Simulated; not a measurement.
# The cost of calculations on HfF4

The system is a crystal of composition HfF4. A run at the HSE06 level (5 atoms, 6×6×6 k mesh) needed 12 min, on 1 thread of an Arm Neoverse V2.

Cell: 5 atoms, space group R3m, edges of 4.093 Å, angles of 99.8°, 13.03 Å³ per atom. Single points, computed with an electronic-structure code. Settings: a 6×6×6 k mesh; no spin polarisation. Each run used 1 thread of an Arm Neoverse V2.

| Method | Basis | Gap (eV) | Pressure (GPa) | Largest force (eV/Å) | Wall time | Notes |
| --- | --- | --- | --- | --- | --- | --- |
| PBE | PAW, 420 eV | 6.20 | – | – | 8.9 s | started from an earlier run; also analysis of states |
| r²SCAN | PAW, 500 eV | 6.81 | – | – | 17 s | started from an earlier run; also analysis of states |
| HSE06 | PAW, 420 eV | 8.39 | −3.8 | 0.371 | 12 min | also forces, stress, bands on a path, DOS, populations and fields on a grid |

No ratio to PBE is drawn for r²SCAN or HSE06, since the runs differ in settings. The gap is 2.19 eV wider with HSE06 than with PBE.

The HSE06 run was launched with `dft run input.yaml --threads 1 --pin off --max-ram 2560MiB --backend cpu --events-out ev --progress --plain --runs-dir out`.

Times are wall-clock times, each measured once on a host shared with other jobs, which makes it rough. The times of the program are those of a development build of December 2026. Gaps are read on the k mesh, which can miss the band edges. The results hold for the settings shown, and need not be converged.
